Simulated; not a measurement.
# How long does PBE0-DH take for BSiNH5Cl?

BSiNH5Cl has 9 atoms, and is taken here with a charge of +1 and with spin multiplicity 2. A run at the PBE0-DH/def2-mTZVP level (97 basis functions) needed 4.8 s, on 2 threads of an AMD EPYC 9B14. Every run below took under a minute.

Neighbour distances include: Si–Cl 2.22 Å, B–Cl 2.18 Å, Si–N 1.69 Å, B–Si 1.94 Å. Single points, computed with an electronic-structure code. Settings: unrestricted. Hardware for each run: 2 threads of an AMD EPYC 9B14.

| Method | Basis | Energy (hartree) | Wall time | Notes |
| --- | --- | --- | --- | --- |
| wPBEh | ANO-RCC-VTZP (198 functions) | −833.79393 | 11 s | no search from other starts; also forces |
| revPBE0-D3(BJ) | cc-pVTZ (198 functions) | −831.90691 | 7.5 s |  |
| PBE0-DH | def2-mTZVP (97 functions) | −831.57856 | 4.8 s | 12 frozen orbitals; no search from other starts; also forces |

No ratio to wPBEh/ANO-RCC-VTZP is drawn for revPBE0-D3(BJ)/cc-pVTZ or PBE0-DH/def2-mTZVP, since the runs differ in settings.

The PBE0-DH/def2-mTZVP run was launched with `dft run in.yaml --threads 2 --pin off --events-out ev --progress --plain --max-ram 4352MiB`.

Times are wall-clock times, each measured once on a shared host, where other jobs can slow it. The times of the program are those of a development build of December 2026. Unless noted, its times include a search for a lower state from other starts. The results hold for the settings shown, and need not be converged.
